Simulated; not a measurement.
# What PBE and PBE0 cost for Mg2Al

Mg2Al has 3 atoms, and is taken here with a charge of −1 and with spin multiplicity 3, which need not be its ground state. A run at the PBE0-D4/def2-TZVPD level (113 basis functions) took 2.3 s, on 4 threads of an AMD EPYC 7B13 (Zen 3).

Neighbour distances: Mg–Al 2.73 Å, Mg–Mg 3.09 Å. Single points, computed with an electronic-structure code. Settings: def2-TZVPD (113 functions); unrestricted; no search from other starts. Each one ran with 4 threads of an AMD EPYC 7B13 (Zen 3).

| Method | Energy (hartree) | Wall time | Notes |
| --- | --- | --- | --- |
| PBE-D4 | −642.21441 | 1.4 s | started from an earlier run |
| r²SCAN-D4 | −642.50363 | 3.6 s | started from an earlier run |
| PBE0-D4 | −642.26585 | 2.3 s |  |

No ratio to PBE-D4 is drawn for r²SCAN-D4 or PBE0-D4, because of different settings or a start from an earlier run. The highest filled level lies above zero in at least one run, where the extra charge is then held only by the finite basis.

The PBE0-D4 run was launched with `dft run in.yaml --threads 4 --pin off --events-out ev --progress --plain --max-ram 3916MiB`.

Each time is the wall time of a single run on a host shared with other jobs, which makes it rough. The program was a development build of December 2026, and later builds may differ in speed. Results belong to these settings; their convergence is not shown here.
